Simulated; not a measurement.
# TiHF3 at 3 levels of theory: results, times and hardware

TiHF3 has 5 atoms, and is taken here with a charge of −1 and with spin multiplicity 2. A run at the PBE0-D4/def2-TZVPD level (177 basis functions) needed 6.5 s, on 4 threads of an Intel Xeon at 2.6 GHz, building on an earlier run.

Neighbour distances: Ti–F 1.76 Å, Ti–H 1.69 Å. Single points, computed with an electronic-structure code. Settings: def2-TZVPD (177 functions); unrestricted; no search from other starts; started from an earlier run. Each one ran with 4 threads of an Intel Xeon at 2.6 GHz.

| Method | Energy (hartree) | Wall time |
| --- | --- | --- |
| PBE-D4 | −1149.47800 | 5.0 s |
| r²SCAN-D4 | −1149.82761 | 9.0 s |
| PBE0-D4 | −1149.48809 | 6.5 s |

No ratio to PBE-D4 is drawn for r²SCAN-D4 or PBE0-D4, because of a start from an earlier run. The highest filled level lies above zero in at least one run, where the extra charge is then held only by the finite basis.

The PBE0-D4 run was launched with `dft run in.yaml --threads 4 --pin off --events-out ev --progress --plain --max-ram 3916MiB`.

Times are wall-clock times, each measured once on a host shared with other jobs, which makes it rough. The times of the program are those of a development build of December 2026. Results belong to these settings; their convergence is not shown here.
